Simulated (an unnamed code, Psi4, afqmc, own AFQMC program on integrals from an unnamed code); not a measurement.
# How long does CCSD(T) take for CH3Cu?

CH3Cu has 5 atoms, and is taken here as neutral and with spin multiplicity 1. A run at the CCSD(T)/def2-QZVPP level (247 basis functions) took 6.5 s in the unnamed code, on one NVIDIA H100 GPU and 1 thread of an AMD EPYC 7R13 (Zen 3).

Neighbour distances: Cu–C 1.90 Å, C–H 1.09 Å. The geometry need not be a minimum. Single points, run with the unnamed code.

| Method | Basis | Energy (hartree) | Correlation energy (hartree) | HOMO–LUMO gap (eV) | Dipole (D) | Wall time | Hardware | Notes |
| --- | --- | --- | --- | --- | --- | --- | --- | --- |
| BLYP | def2-SVP (60 functions) | −1680.19799 | – | – | – | 1.2 s | 1 thread, Arm Neoverse V1 |  |
| PBE | def2-SVP (60 functions) | −1679.82445 | – | 2.46 | – | 1.1 s | 1 thread, Arm Neoverse V1 |  |
| B97M-V | def2-SVP (60 functions) | −1679.78934 | – | – | – | 6.0 s | 1 thread, Arm Neoverse V1 |  |
| r²SCAN | def2-SVP (60 functions) | −1680.08786 | – | – | 1.90 | 3.1 s | 1 thread, Arm Neoverse V1 | also forces |
| HF | def2-SVP (60 functions) | −1678.24486 | – | 9.06 | – | 0.48 s | 1 thread, Arm Neoverse V1 |  |
| B3LYP | def2-SVP (60 functions) | −1680.18415 | – | – | – | 1.6 s | 1 thread, Arm Neoverse V1 |  |
| BHLYP | def2-SVP (60 functions) | −1680.04318 | – | – | – | 1.8 s | 1 thread, Arm Neoverse V1 |  |
| r²SCAN0 | def2-SVP (60 functions) | −1680.03543 | – | – | – | 3.4 s | 1 thread, Arm Neoverse V1 |  |
| B2PLYP | def2-SVP (60 functions) | −1679.74261 | – | – | – | 2.4 s | 1 thread, Arm Neoverse V1 | 10 frozen orbitals |
| MP2 | STO-3G (26 functions) | −1659.65286 | −0.08482 | – | – | 6.0 s | 1 thread, Arm Neoverse V1 | 6 frozen orbitals; unrestricted; density fitting; also forces |
| RPA@PBE | def2-SVP (60 functions) | −1678.87545 | −0.66183 | – | – | 2.1 s | 1 thread, Arm Neoverse V1 | 10 frozen orbitals |
| MRCISD+Q(8,8) | def2-SVP (60 functions) | −1678.70768 | – | – | – | 50 s | 1 thread, Arm Neoverse V1 | frozen core |
| SC-NEVPT2(2,2) | def2-SVP (60 functions) | −1678.71525 | – | – | – | 1.6 s | 1 thread, Arm Neoverse V1 | frozen core |
| CCSD(T) | def2-SVP (60 functions) | −1678.71520 | −0.47034 | – | – | 5.5 s | 1 thread, Arm Neoverse V1 | 10 frozen orbitals; also forces |
| CCSD(T) | def2-QZVPP (247 functions) | −1679.28864 | −0.72421 | – | – | 6.5 s | 1 × NVIDIA H100 + 1 thread, AMD EPYC 7R13 (Zen 3) | 10 frozen orbitals |
| CCSDT(Q) | def2-SVP (60 functions) | −1678.71397 | −0.46910 | – | – | 57 s | 1 thread, Arm Neoverse V1 | 10 frozen orbitals |

At the same numerical settings on the same kind of machine, RPA@PBE/def2-SVP took about 2.0 times as long as PBE/def2-SVP, SC-NEVPT2(2,2)/def2-SVP about 1.4 times and CCSDT(Q)/def2-SVP about 53 times. No ratio to PBE/def2-SVP is drawn for some of the others, because of different hardware or settings or possibly different loads on the hosts. ⟨S²⟩ of the unrestricted determinant reaches 1.15, against 0.00 for a pure spin state. CCSDT(Q)/def2-SVP lies 1.23 millihartree above CCSD(T)/def2-SVP.

The geometry is the same as above. Single points, run with afqmc (an in-house AFQMC program). Settings: 18 correlated electrons; integrals made beforehand.

| Method | Basis | Energy (hartree) | Hardware | Notes |
| --- | --- | --- | --- | --- |
| AFQMC/HF | def2-SVP (60 functions) | −1678.72615 | 1 thread, Intel Xeon Platinum 8488C (Sapphire Rapids) | phaseless, with the HF trial state; statistical error 3.49 millihartree |
| AFQMC/HF | def2-TZVP (94 functions) | −1679.13692 | 1 × NVIDIA H100 + 2 threads, AMD EPYC 7R13 (Zen 3) | phaseless, with the HF trial state; statistical error 1.29 millihartree |

Neighbour distances at the start: Cu–C 1.90 Å, C–H 1.09 Å. Geometry optimisations, computed with the unnamed code. Settings: def2-TZVPP (137 functions). Hardware for each run: 2 threads of an Intel Xeon at 2.5 GHz (Skylake/Cascade Lake).

| Method | Energy (hartree) | Dipole (D) | Wall time | Notes |
| --- | --- | --- | --- | --- |
| PBE-D4 | −1680.13213 | 1.35 | 19 s |  |
| r²SCAN-D4 | −1680.38620 | 1.57 | 31 s |  |
| B3LYP-D4 | −1680.48763 | 1.75 | 24 s |  |
| B2PLYP | −1680.10889 | – | 53 s | 10 frozen orbitals |

No ratio to PBE-D4 is drawn for r²SCAN-D4, B3LYP-D4 or B2PLYP, because of possibly different numbers of steps.

Neighbour distances: Cu–C 1.90 Å, C–H 1.09 Å. Single points, computed with Psi4 1.11. Each one ran with 1 thread of an AMD EPYC 9R45 (Zen 5).

| Method | Basis | Energy (hartree) | Correlation energy (hartree) | HOMO–LUMO gap (eV) | Dipole (D) | Notes |
| --- | --- | --- | --- | --- | --- | --- |
| SVWN5 | cc-pVDZ (72 functions) | −1677.30869 | – | 2.51 | 1.09 | also forces |
| PBE0 | def2-SVP (60 functions) | −1679.83485 | – | 4.48 | 2.22 | also forces |
| MP2 | pcseg-2 (128 functions) | −1679.48864 | −0.95990 | – | – | 6 frozen orbitals |
| CISD | pcseg-0 (39 functions) | −1695.56298 | −0.36947 | – | – | no frozen orbitals; ZORA |

No ratio to SVWN5/cc-pVDZ is drawn for PBE0/def2-SVP, MP2/pcseg-2 or CISD/pcseg-0, since the runs differ in settings.

The CCSD(T)/def2-QZVPP run was launched with `dft run in.yaml --threads 1 --pin off --events-out ev --progress --plain --max-ram 24576MiB --backend cuda --devices 0, --max-vram 18GiB`.

Each time is the wall time of a single run on a host shared with other jobs, which makes it rough. Other jobs may have used the GPU too. The times of the unnamed code are those of a development build of December 2026. Unless noted, its times include a search for a lower state from other starts. Results belong to these settings; their convergence is not shown here.
